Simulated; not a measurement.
# Timings for Ge: PBE and r²SCAN

The system is a crystal of composition Ge. A run at the r²SCAN level (8 atoms, 8×8×8 k mesh) needed 15 s, on 2 threads of a virtual AMD Turin (Zen 5). Every run below took under a minute.

Cell: 8 atoms, space group Ia-3, edges of 6.035 Å, angles of 109.5°, 21.15 Å³ per atom. Single points with forces and stress, computed with an electronic-structure code. Settings: no spin polarisation.

| Method | Basis | k mesh | Gap (eV) | Pressure (GPa) | Largest force (eV/Å) | Wall time | Hardware |
| --- | --- | --- | --- | --- | --- | --- | --- |
| PBE | PAW, 420 eV | 6×6×6 | none | 2.9 | 0.261 | 9.5 s | 4 threads, Intel Xeon at 2.5 GHz (Skylake/Cascade Lake) |
| r²SCAN | PAW, 500 eV | 8×8×8 | none | 0.0 | 0.015 | 15 s | 2 threads, virtual AMD Turin (Zen 5) |

No ratio is drawn from the two times, since the runs differ in hardware and settings.

The r²SCAN run was launched with `dft run input.yaml --threads 2 --pin off --max-ram 5120MiB --backend cpu --events-out ev --progress --plain --runs-dir out`.

Times are wall-clock times, each measured once on a host shared with other jobs, which makes it rough. The program was a development build of December 2026, and later builds may differ in speed. The results hold for the settings shown, and need not be converged.
